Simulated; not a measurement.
# Timings for C4H6BrF: r²SCAN, CCSD(T) and more

C4H6BrF (SMILES CC(F)=C(C)Br) has 12 atoms, and is taken here as neutral and with spin multiplicity 1. A run at the CCSD(T)/def2-SVP level (132 basis functions) took 16 s, on 4 threads of an Intel Xeon Platinum 8259CL (Cascade Lake). Every run below took under a minute.

Neighbour distances: C–Br 1.91 Å, C–F 1.36 Å, C–C 1.35 to 1.49 Å, C–H 1.10 to 1.11 Å. Single points, computed with an electronic-structure code. Each one ran with 4 threads of an Intel Xeon Platinum 8259CL (Cascade Lake).

| Method | Basis | Energy (hartree) | Correlation energy (hartree) | Wall time | Notes |
| --- | --- | --- | --- | --- | --- |
| MP2 | def2-TZVPP (287 functions) | −2828.09134 | −1.19552 | 7.8 s | 14 frozen orbitals |
| CCSD(T) | def2-SVP (132 functions) | −2827.32620 | −1.04142 | 16 s | 14 frozen orbitals |

No cost ratio is given, since the runs differ in settings.

Another geometry was used too. Neighbour distances: C–Br 1.92 Å, C–F 1.35 Å, C–C 1.33 to 1.49 Å, C–H 1.08 to 1.09 Å. Single point, computed with an electronic-structure code. Settings: def2-SVP (132 functions); no search from other starts. r²SCAN-D4 took 1.5 s on 4 threads of an Intel Xeon Platinum 8259CL (Cascade Lake). Result: energy −2829.36686 hartree.

The CCSD(T)/def2-SVP run was launched with `dft run input.yaml --threads 4 --pin off --max-ram 7830MiB --events-out events.jsonl --progress --plain --runs-dir runs`.

Each time is the wall time of a single run on a host shared with other jobs, which makes it rough. The times of the program are those of a development build of December 2026. Unless noted, its times include a search for a lower state from other starts. Results belong to these settings; their convergence is not shown here.
